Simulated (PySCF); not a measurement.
C4H7NO2: results and run times by method

C4H7NO2 (SMILES NC(=O)C1COC1) has 14 atoms, and is taken here as neutral and with spin multiplicity 1. An NMR calculation at the PBE0/pcSseg-1 level (154 basis functions) took 27 s in PySCF, on 1 thread of an Intel Xeon Platinum 8488C (Sapphire Rapids). Every run below took under a minute.

Neighbour distances include: C–O 1.21 to 1.43 Å, C–N 1.36 Å, C–C 1.52 to 1.54 Å, N–H 1.00 Å. NMR calculation, computed with PySCF 2.14.0 (with in-house routines). Settings: pcSseg-1 (154 functions); density fitting; continuum solvent, methanol. PBE0 took 27 s on 1 thread of an Intel Xeon Platinum 8488C (Sapphire Rapids). Result: mean C shielding 92.9 ppm, mean H shielding 26.65 ppm, HOMO–LUMO gap 7.83 eV.

Another geometry was used too. Neighbour distances include: C–O 1.21 to 1.43 Å, C–N 1.35 Å, C–C 1.52 to 1.54 Å, N–H 1.01 Å. NMR calculation, run with PySCF 2.14.0 (with in-house routines). Settings: pcSseg-1 (154 functions); density fitting; continuum solvent, water. KT3 took 20 s on 1 thread of an Intel Xeon Platinum 8488C (Sapphire Rapids). Result: mean C shielding 92.2 ppm, mean H shielding 26.64 ppm, HOMO–LUMO gap 5.38 eV.

Times are wall-clock times, each measured once on a shared host, where other jobs can slow it. The results hold for the settings shown, and need not be converged.
